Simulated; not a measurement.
How long does CCSD(T) take for C4H11GeN?

C4H11GeN (SMILES [CH3][GeH]([NH2])[CH]1CC1) has 17 atoms, and is taken here as neutral and with spin multiplicity 1. A run at the CCSD(T)/def2-SVP level (157 basis functions) finished in 46 s, on 4 threads of an Arm Neoverse V2. Every run below took under a minute.

Neighbour distances include: Ge–N 1.86 Å, Ge–C 1.96 Å, C–C 1.50 to 1.52 Å, Ge–H 1.55 Å. Single points, computed with an electronic-structure code. Each one ran with 4 threads of an Arm Neoverse V2.

Method   Basis                       Energy (hartree)  Correlation energy (hartree)  HOMO–LUMO gap (eV)  Dipole (D)  Wall time  Notes
PBE0     def2-SVPD (226 functions)   −2289.87237       –                             7.44                1.47        6.9 s      also forces
MP2      def2-TZVPP (357 functions)  −2288.92834       −1.16698                      –                   –           9.3 s      14 frozen orbitals
CCSD(T)  def2-SVP (157 functions)    −2288.31826       −1.06045                      –                   –           46 s       14 frozen orbitals

No ratio to PBE0/def2-SVPD is drawn for MP2/def2-TZVPP or CCSD(T)/def2-SVP, since the runs differ in settings.

Another geometry was used too. Neighbour distances include: Ge–N 1.83 Å, Ge–C 1.97 to 1.98 Å, C–C 1.49 to 1.50 Å, Ge–H 1.51 Å. Single point, computed with an electronic-structure code. Settings: def2-SVP (157 functions); no search from other starts. r²SCAN-D4 took 2.1 s on 4 threads of an Arm Neoverse V2. Result: energy −2290.23180 hartree.

The CCSD(T)/def2-SVP run was launched with:
    dft run input.yaml --threads 4 --pin off --max-ram 7830MiB --events-out events.jsonl --progress --plain --runs-dir runs

Times are wall-clock times, each measured once on a host shared with other jobs, which makes it rough. The program was a development build of December 2026, and later builds may differ in speed. Unless noted, its times include a search for a lower state from other starts. Results belong to these settings; their convergence is not shown here.
